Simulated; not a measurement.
CH2BO: results and run times by method

CH2BO has 5 atoms, and is taken here as neutral and with spin multiplicity 2. A run at the CCSD(T)/def2-TZVPP level (121 basis functions) finished in 18 s, on 2 threads of an Arm Neoverse V2. Every run below took under a minute.

Neighbour distances: B–O 1.48 Å, B–C 1.38 Å, O–H 0.97 Å. Single points, computed with an electronic-structure code. Settings: def2-TZVPP (121 functions); unrestricted. Each run used 2 threads of an Arm Neoverse V2.

Method     Energy (hartree)  Correlation energy (hartree)  Wall time  Notes
PBE-D4     −139.01307        –                             8.0 s
r²SCAN-D4  −139.10210        –                             12 s
B3LYP-D4   −139.18995        –                             3.3 s
PBE0-D4    −139.01282        –                             4.7 s
ωB97M-V    −139.12571        –                             15 s
CCSD(T)    −138.89657        −0.50962                      18 s       3 frozen orbitals

No ratio to PBE-D4 is drawn for the higher levels, because of different settings or searches for a lower state. ⟨S²⟩ of the unrestricted determinant reaches 1.08, against 0.75 for a pure spin state. The T1 diagnostic reaches 0.063, so coupled cluster is less dependable here than usual.

The CCSD(T) run was launched with:
    dft run in.yaml --threads 2 --pin off --events-out ev --progress --plain --max-ram 4352MiB

Each time is the wall time of a single run on a host shared with other jobs, which makes it rough. The times of the program are those of a development build of December 2026. Unless noted, its times include a search for a lower state from other starts. The results hold for the settings shown, and need not be converged.
